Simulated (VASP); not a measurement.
# VAgO3: results and run times by method

The system is a crystal of composition VAgO3. A run at the r²SCAN level (20 atoms, 3×3×4 k mesh) took 32 min in VASP, with 1 MPI rank on an AMD EPYC 7R13 (Zen 3).

Cell: 20 atoms, space group C2/c, edges of 7.220, 7.220 and 5.472 Å, angles of 99°, 99° and 86.5°, 13.91 Å³ per atom. Single points with forces, stress and field gradients, run with VASP 6.6.1. Settings: plane waves to 520 eV with PAW (Ag, O, V_sv); a 3×3×4 k mesh; no spin polarisation.

| Method | Gap (eV) | Pressure (GPa) | Largest force (eV/Å) | Wall time | Hardware |
| --- | --- | --- | --- | --- | --- |
| PBE | 1.70 | 3.3 | 0.099 | 15 min | 1 MPI rank, Intel Xeon Platinum 8488C (Sapphire Rapids) |
| r²SCAN | 1.87 | −0.7 | 0.239 | 32 min | 1 MPI rank, AMD EPYC 7R13 (Zen 3) |

No cost ratio is given, since the runs differ in hardware and settings. From PBE to r²SCAN the gap goes from 1.70 to 1.87 eV. The time of r²SCAN includes a first step with PBE, which took 10 min. A busy host probably lengthened the run of r²SCAN.

Each step of the r²SCAN run was launched with `mpirun -np 1 vasp_std > vasp.out`.

Each time is the wall time of a single run on a shared host, where other jobs can slow it. Gaps are read on the k mesh, which can miss the band edges. Results belong to these settings; their convergence is not shown here.
